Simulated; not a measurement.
# What PBE and PBE0 cost for CoSi6

CoSi6 has 7 atoms, and is taken here with a charge of +1 and with spin multiplicity 1. A run at the PBE0-D4/def2-TZVP level (267 basis functions) took 17 s, on 4 threads of an Arm Neoverse V1.

Neighbour distances: Co–Si 2.14 to 2.79 Å, Si–Si 2.38 to 2.61 Å. Single points, computed with an electronic-structure code. Settings: def2-TZVP (267 functions); no search from other starts. Hardware for each run: 4 threads of an Arm Neoverse V1.

| Method | Energy (hartree) | HOMO–LUMO gap (eV) | Wall time | Notes |
| --- | --- | --- | --- | --- |
| PBE-D4 | −3118.48749 | 0.37 | 6.5 s | started from an earlier run |
| r²SCAN-D4 | −3119.35685 | 0.53 | 15 s | started from an earlier run |
| PBE0-D4 | −3118.53957 | 2.22 | 17 s |  |

No ratio to PBE-D4 is drawn for r²SCAN-D4 or PBE0-D4, because of different settings or a start from an earlier run.

The PBE0-D4 run was launched with `dft run in.yaml --threads 4 --pin off --events-out ev --progress --plain --max-ram 4787MiB`.

Each time is the wall time of a single run on a host shared with other jobs, which makes it rough. The times of the program are those of a development build of December 2026. Results belong to these settings; their convergence is not shown here.
